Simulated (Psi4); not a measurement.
# C4H6O at 10 levels of theory: results, times and hardware

C4H6O (SMILES C=COC=C) has 11 atoms, and is taken here as neutral and with spin multiplicity 3, which need not be its ground state. A run at the MP3/6-31G* level (82 basis functions) needed 13 s in Psi4, on 1 thread of an Intel Xeon Platinum 8488C (Sapphire Rapids).

Neighbour distances: C–O 1.36 Å, C–C 1.32 to 1.33 Å, C–H 1.08 to 1.09 Å. Single points, computed with Psi4 1.11. Settings: 6-31G* (82 functions); unrestricted.

| Method | Energy (hartree) | Correlation energy (hartree) | Dipole (D) | Wall time | Hardware | Notes |
| --- | --- | --- | --- | --- | --- | --- |
| PBE | −230.74181 | – | 0.68 | 40 s | 1 thread, Intel Xeon 6975P-C (Granite Rapids) | also forces |
| revPBE | −230.96647 | – | 0.67 | 53 s | 1 thread, Intel Xeon 6975P-C (Granite Rapids) | also forces |
| r²SCAN | −230.89297 | – | 0.83 | 85 s | 1 thread, Intel Xeon 6975P-C (Granite Rapids) | also forces |
| HF | −229.55943 | – | 1.05 | 6.6 s | 1 thread, Intel Xeon Platinum 8488C (Sapphire Rapids) | also forces |
| HSE06 | −230.76940 | – | 0.83 | 96 s | 1 thread, Intel Xeon Platinum 8488C (Sapphire Rapids) | also forces |
| PBE0 | −230.74804 | – | 0.83 | 32 s | 1 thread, Intel Xeon 6975P-C (Granite Rapids) |  |
| ωB97M-V | −230.89700 | – | 0.80 | 5.2 min | 1 thread, Intel Xeon 6975P-C (Granite Rapids) |  |
| DSD-PBEP86 | −230.50119 | – | – | 32 s | 1 thread, Intel Xeon Platinum 8488C (Sapphire Rapids) | 5 frozen orbitals; density fitting for correlation |
| MP2 | −230.25498 | −0.69555 | – | 6.9 s | 1 thread, Intel Xeon Platinum 8488C (Sapphire Rapids) | 5 frozen orbitals |
| MP3 | −230.28007 | −0.72064 | – | 13 s | 1 thread, Intel Xeon Platinum 8488C (Sapphire Rapids) | 5 frozen orbitals |

On like hardware and at like settings, r²SCAN took about 1.6 times as long as revPBE. No ratio to revPBE is drawn for the other higher levels, since the runs differ in hardware or settings.

The MP3 run was launched with `python calc.py`.

Times are wall-clock times, each measured once on a shared host, where other jobs can slow it. Results belong to these settings; their convergence is not shown here.
